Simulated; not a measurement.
# C11H21AgS at 5 levels of theory: results, times and hardware

C11H21AgS (SMILES C=CCCCCCCCCC[S][Ag]) has 34 atoms, and is taken here as neutral and with spin multiplicity 1. A run at the MP2/def2-SVP level (308 basis functions) needed 23 s, on 6 threads of an Arm Neoverse N1, building on an earlier run. Every run below took under a minute.

Neighbour distances: Ag–S 2.34 Å, C–S 1.84 Å, C–C 1.35 to 1.54 Å, C–H 1.10 to 1.12 Å. Single points, run with an electronic-structure code. Settings: no search from other starts. Hardware for each run: 6 threads of an Arm Neoverse N1.

| Method | Basis | Energy (hartree) | Correlation energy (hartree) | HOMO–LUMO gap (eV) | Dipole (D) | Wall time | Notes |
| --- | --- | --- | --- | --- | --- | --- | --- |
| PBE-D4 | def2-SVP (308 functions) | −975.78842 | – | 1.47 | – | 8.5 s | core potential; started from an earlier run |
| r²SCAN-D4 | def2-TZVP (544 functions) | −976.91510 | – | 1.83 | 3.64 | 43 s | core potential; started from an earlier run; also forces |
| HF | STO-3G (112 functions) | −5963.41324 | – | 10.01 | – | 2.8 s |  |
| PBE0-D4 | def2-SVP (308 functions) | −975.88463 | – | 3.25 | – | 19 s | core potential; started from an earlier run |
| MP2 | def2-SVP (308 functions) | −973.97590 | −2.02769 | – | – | 23 s | 16 frozen orbitals; core potential; started from an earlier run |

No ratio to PBE-D4/def2-SVP is drawn for r²SCAN-D4/def2-TZVP, PBE0-D4/def2-SVP or MP2/def2-SVP, because of different settings or a start from an earlier run.

The MP2/def2-SVP run was launched with `dft run in.yaml --threads 6 --pin off --events-out ev --progress --plain --max-ram 7833MiB`.

Times are wall-clock times, each measured once on a shared host, where other jobs can slow it. The times of the program are those of a development build of December 2026. Results belong to these settings; their convergence is not shown here.
